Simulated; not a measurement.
# How long does r²SCAN take for Mg2YbBi2?

The system is a crystal of composition Mg2YbBi2. A relaxation of cell and atoms at the r²SCAN level (5 atoms, 9×9×4 k mesh) finished in 15 s, on 8 threads of an AMD EPYC 7R43 (Zen 3). Every run below took under a minute.

Starting cell: 5 atoms, space group P-3m1, edges of 4.741, 4.741 and 7.671 Å, angles of 90°, 90° and 120°, 29.87 Å³ per atom. Relaxations of cell and atoms, computed with an electronic-structure code. Settings: a 9×9×4 k mesh; no spin polarisation.
- PBE (plane waves to 420 eV with PAW): 8.0 s on 8 threads of an Intel Xeon 6975P-C (Granite Rapids); relaxed volume 30.43 Å³/atom, no gap
- PBEsol (plane waves to 420 eV with PAW): 5.0 s on 8 threads of an AMD EPYC 9R45 (Zen 5); relaxed volume 29.00 Å³/atom, no gap
- r²SCAN (plane waves to 500 eV with PAW): 15 s on 8 threads of an AMD EPYC 7R43 (Zen 3); relaxed volume 29.69 Å³/atom, gap 0.09 eV

No ratio to PBE is drawn for r²SCAN, since the runs differ in hardware and settings.

The r²SCAN run was launched with `dft run input.yaml --threads 8 --pin off --max-ram 14336MiB --backend cpu --events-out ev --progress --plain --runs-dir out`.

Times are wall-clock times, each measured once on a host shared with other jobs, which makes it rough. The program was a development build of December 2026, and later builds may differ in speed. Gaps are read on the k mesh, which can miss the band edges. The results hold for the settings shown, and need not be converged.
